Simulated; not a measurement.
What r²SCAN and PBE0 cost for CH3BGa

CH3BGa (SMILES [BH2-]1[CH-][Ga+]1) has 6 atoms, and is taken here with a charge of −1 and with spin multiplicity 3, which need not be its ground state. A run at the PBE0/def2-TZVPD level (155 basis functions) needed 66 s, on 1 thread of an Arm Neoverse N1. Every run below took under five minutes.

Neighbour distances include: Ga–C 1.93 Å, Ga–B 2.43 Å, B–C 1.46 Å, C–H 1.10 Å. Single point, computed with an electronic-structure code. Settings: def2-TZVPD (155 functions); unrestricted. PBE0 took 66 s on 1 thread of an Arm Neoverse N1. Result: energy −1989.20507 hartree.

Another geometry was used too. Neighbour distances include: Ga–C 1.93 Å, Ga–B 2.41 Å, B–C 1.46 Å, C–H 1.10 Å. Single point, run with an electronic-structure code. Settings: def2-SVPD (102 functions); unrestricted; no search from other starts. r²SCAN-D4 took 10 s on 1 thread of an Arm Neoverse N1. Result: energy −1989.18150 hartree.

The PBE0/def2-TZVPD run was launched with:
    dft run input.yaml --threads 1 --pin off --max-ram 2610MiB --events-out events.jsonl --progress --plain --runs-dir runs

Times are wall-clock times, each measured once on a host shared with other jobs, which makes it rough. The times of the program are those of a development build of December 2026. Unless noted, its times include a search for a lower state from other starts. The results hold for the settings shown, and need not be converged.
